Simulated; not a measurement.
# The cost of calculations on Si22NO48

The system is a supercell of composition Si22NO48 with a charge of −2 per cell. A run at the r²SCAN level (71 atoms, 1×1×1 k mesh) needed 14 s, on 8 threads of an Intel Xeon 6975P-C (Granite Rapids). Every run below took under a minute.

Cell: 71 atoms, edges of 10.042, 10.042 and 11.019 Å, angles of 90°, 90° and 120°, 13.55 Å³ per atom. Single points with forces, computed with an electronic-structure code. Settings: a 1×1×1 k mesh; spin-polarised; total moment held. Hardware for each run: 8 threads of an Intel Xeon 6975P-C (Granite Rapids).

| Method | Basis | Gap (eV) | Largest force (eV/Å) | Net moment (μB) | Wall time | Notes |
| --- | --- | --- | --- | --- | --- | --- |
| PBE | PAW (an earlier set), 420 eV | 0.24 | 0.033 | 1.00 | 3.1 s | started from an earlier run |
| r²SCAN | PAW (an earlier set), 500 eV | 0.32 | 0.908 | 1.00 | 14 s |  |

No cost ratio is given, since the runs differ in settings.

The r²SCAN run was launched with `dft run input.yaml --threads 8 --pin off --max-ram 19783MiB --backend cpu --events-out ev --progress --plain --runs-dir out`.

Each time is the wall time of a single run on a host shared with other jobs, which makes it rough. The times of the program are those of a development build of December 2026. With spin, its times can include a search for a lower state. Gaps lie between the cell's highest filled and lowest empty level on the k mesh. The 1×1×1 mesh is coarse, and a denser one would cost more. The results hold for the settings shown, and need not be converged.
